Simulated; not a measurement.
# The cost of calculations on Rb2Cl

Rb2Cl has 3 atoms, and is taken here with a charge of +1 and with spin multiplicity 3, which need not be its ground state. A run at the PBE0-D4/def2-TZVP level (103 basis functions) took 3.0 s, on 4 threads of an AMD EPYC 9B45 (Zen 5). Every run below took under ten seconds.

Neighbour distances: Rb–Rb 4.45 Å, Rb–Cl 3.03 Å. Single points, computed with an electronic-structure code. Settings: def2-TZVP (103 functions); unrestricted; no search from other starts; core potential. Each run used 4 threads of an AMD EPYC 9B45 (Zen 5).

| Method | Energy (hartree) | Wall time | Notes |
| --- | --- | --- | --- |
| PBE-D4 | −507.97886 | 1.2 s | started from an earlier run |
| r²SCAN-D4 | −508.16656 | 3.1 s | started from an earlier run |
| PBE0-D4 | −508.01763 | 3.0 s |  |

No ratio to PBE-D4 is drawn for r²SCAN-D4 or PBE0-D4, because of different settings or a start from an earlier run.

The PBE0-D4 run was launched with `dft run in.yaml --threads 4 --pin off --events-out ev --progress --plain --max-ram 3916MiB`.

Each time is the wall time of a single run on a shared host, where other jobs can slow it. The program was a development build of December 2026, and later builds may differ in speed. Results belong to these settings; their convergence is not shown here.
